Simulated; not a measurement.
# How long does r²SCAN take for C5H10Si2?

C5H10Si2 (SMILES CC#C[SiH2]C=C[SiH3]) has 17 atoms, and is taken here as neutral and with spin multiplicity 1. A run at the r²SCAN-D4/def2-SVP level (156 basis functions) finished in 2.2 s, on 4 threads of an Arm Neoverse V2.

Neighbour distances: Si–C 1.85 to 1.89 Å, C–C 1.21 to 1.45 Å, Si–H 1.46 to 1.47 Å, C–H 1.09 Å. Single points, computed with an electronic-structure code. Each run used 4 threads of an Arm Neoverse V2.

| Method | Basis | Energy (hartree) | Wall time | Notes |
| --- | --- | --- | --- | --- |
| r²SCAN-D4 | def2-SVP (156 functions) | −774.94908 | 2.2 s | no search from other starts |
| HF | STO-3G (53 functions) | −763.97956 | 0.20 s |  |

No cost ratio is given, since the runs differ in settings.

The r²SCAN-D4/def2-SVP run was launched with `dft run input.yaml --threads 4 --pin off --max-ram 7830MiB --events-out events.jsonl --progress --plain --runs-dir runs`.

Times are wall-clock times, each measured once on a shared host, where other jobs can slow it. The times of the program are those of a development build of December 2026. Unless noted, its times include a search for a lower state from other starts. Results belong to these settings; their convergence is not shown here.
